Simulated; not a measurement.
# What PBE and r²SCAN cost for ScB2P3

The system is a crystal of composition ScB2P3. A run at the r²SCAN level (12 atoms, 6×6×6 k mesh) finished in 37 s, on 1 thread of an Intel Xeon 6975P-C (Granite Rapids). Every run below took under five minutes.

Cell: 12 atoms, space group Cmc2_1, edges of 6.249, 6.249 and 5.352 Å, angles of 90°, 90° and 59.5°, 15.00 Å³ per atom. Single points with forces and stress, computed with an electronic-structure code. Settings: a 6×6×6 k mesh; no spin polarisation. Each run used 1 thread of an Intel Xeon 6975P-C (Granite Rapids).

| Method | Basis | Gap (eV) | Pressure (GPa) | Largest force (eV/Å) | Wall time | Notes |
| --- | --- | --- | --- | --- | --- | --- |
| PBE | PAW, 420 eV | none | 0.0 | 0.002 | 1.9 min | also bands on a path, DOS and populations |
| r²SCAN | PAW, 500 eV | 0.05 | −0.5 | 0.107 | 37 s |  |

No cost ratio is given, since the runs differ in settings.

The r²SCAN run was launched with `dft run input.yaml --threads 1 --pin off --max-ram 2560MiB --backend cpu --events-out ev --progress --plain --runs-dir out`.

Times are wall-clock times, each measured once on a shared host, where other jobs can slow it. The program was a development build of December 2026, and later builds may differ in speed. Gaps are read on the k mesh, which can miss the band edges. The results hold for the settings shown, and need not be converged.
